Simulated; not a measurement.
# What PBE and HSE06 cost for Mo19Te35

The system is a supercell of composition Mo19Te35 with a charge of −2 per cell. A run at the HSE06 level (54 atoms, 1×1×1 shifted k mesh) needed 3.8 min, on one NVIDIA H100 GPU and 2 threads of an AMD EPYC 7R13 (Zen 3), building on an earlier run. Every run below took under five minutes.

Cell: 54 atoms, edges of 10.419, 10.419 and 13.773 Å, angles of 90°, 90° and 120°, 23.98 Å³ per atom. Single points with forces, run with an electronic-structure code. Settings: a 1×1×1 shifted k mesh; spin-polarised; total moment held. Hardware for each run: one NVIDIA H100 GPU and 2 threads of an AMD EPYC 7R13 (Zen 3).
- LDA (plane waves to 420 eV with PAW (an earlier set)): 14 s; no gap, largest force 0.639 eV/Å, net moment 2.00 μB
- PBE (plane waves to 420 eV with PAW (an earlier set); started from an earlier run): 21 s; gap 0.06 eV, largest force 0.022 eV/Å, net moment 2.00 μB
- r²SCAN (plane waves to 500 eV with PAW (an earlier set)): 56 s; gap 0.19 eV, largest force 0.341 eV/Å, net moment 2.00 μB
- HSE06 (plane waves to 420 eV with PAW (an earlier set); started from an earlier run; also populations, field gradients and analysis of states): 3.8 min; largest force 0.579 eV/Å

No ratio to PBE is drawn for r²SCAN or HSE06, since the runs differ in settings. At one k point in this cell, the results of HSE06 may be off. A busy host probably lengthened the runs of PBE and r²SCAN.

Times are wall-clock times, each measured once on a host shared with other jobs, which makes it rough. Other jobs may have used the GPU too. The times of the program are those of a development build of December 2026. With spin, its times can include a search for a lower state. Gaps lie between the cell's highest filled and lowest empty level on the k mesh. The 1×1×1 mesh is coarse, and a denser one would cost more. Results belong to these settings; their convergence is not shown here.
